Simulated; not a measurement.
CHF2: results and run times by method

CHF2 has 4 atoms, and is taken here as neutral and with spin multiplicity 2. A run at the CCSD(T)/def2-TZVPP level (107 basis functions) needed 22 s, on 2 threads of an Arm Neoverse V2. Every run below took under a minute.

Neighbour distances: C–F 1.26 Å, F–H 0.94 Å. No bond of normal length joins CF and HF, which come within 1.95 Å. Single points, run with an electronic-structure code. Settings: def2-TZVPP (107 functions); unrestricted. Each one ran with 2 threads of an Arm Neoverse V2.

Method     Energy (hartree)  Correlation energy (hartree)  Wall time  Notes
PBE-D4     −238.10026        –                             1.8 s
r²SCAN-D4  −238.23026        –                             6.0 s
B3LYP-D4   −238.34419        –                             2.8 s
PBE0-D4    −238.09912        –                             2.8 s
ωB97M-V    −238.27441        –                             11 s
CCSD(T)    −237.95957        −0.66008                      22 s       3 frozen orbitals

No ratio to PBE-D4 is drawn for the higher levels, because of different settings or searches for a lower state.

The CCSD(T) run was launched with:
    dft run in.yaml --threads 2 --pin off --events-out ev --progress --plain --max-ram 4352MiB

Each time is the wall time of a single run on a shared host, where other jobs can slow it. The program was a development build of December 2026, and later builds may differ in speed. Unless noted, its times include a search for a lower state from other starts. Results belong to these settings; their convergence is not shown here.
